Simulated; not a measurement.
# What PBE and HSE06 cost for CaSi11N16H

The system is a supercell of composition CaSi11N16H with a charge of −1 per cell. A run at the HSE06 level (29 atoms, 1×1×1 shifted k mesh) finished in 9.4 s, on 8 threads of an Arm Neoverse V2, building on an earlier run. Every run below took under ten seconds.

Cell: 29 atoms, edges of 7.663, 7.663 and 5.852 Å, angles of 90°, 90° and 120°, 10.26 Å³ per atom. Single points with forces, computed with an electronic-structure code. Settings: a 1×1×1 shifted k mesh; no spin polarisation. Each one ran with 8 threads of an Arm Neoverse V2.

| Method | Basis | Gap (eV) | Largest force (eV/Å) | Wall time | Notes |
| --- | --- | --- | --- | --- | --- |
| PBE | PAW (an earlier set), 550 eV | 4.51 | 0.013 | 2.1 s |  |
| r²SCAN | PAW (an earlier set), 500 eV | 5.09 | 0.368 | 2.8 s |  |
| HSE06 | PAW (an earlier set), 420 eV | 6.01 | 0.368 | 9.4 s | started from an earlier run; also populations and analysis of states |

No ratio to PBE is drawn for r²SCAN or HSE06, since the runs differ in settings.

The HSE06 run was launched with `dft run input.yaml --threads 8 --pin off --max-ram 18841MiB --backend cpu --events-out ev --progress --plain --runs-dir out`.

Times are wall-clock times, each measured once on a shared host, where other jobs can slow it. The program was a development build of December 2026, and later builds may differ in speed. Gaps lie between the cell's highest filled and lowest empty level on the k mesh. The 1×1×1 mesh is coarse, and a denser one would cost more. The results hold for the settings shown, and need not be converged.
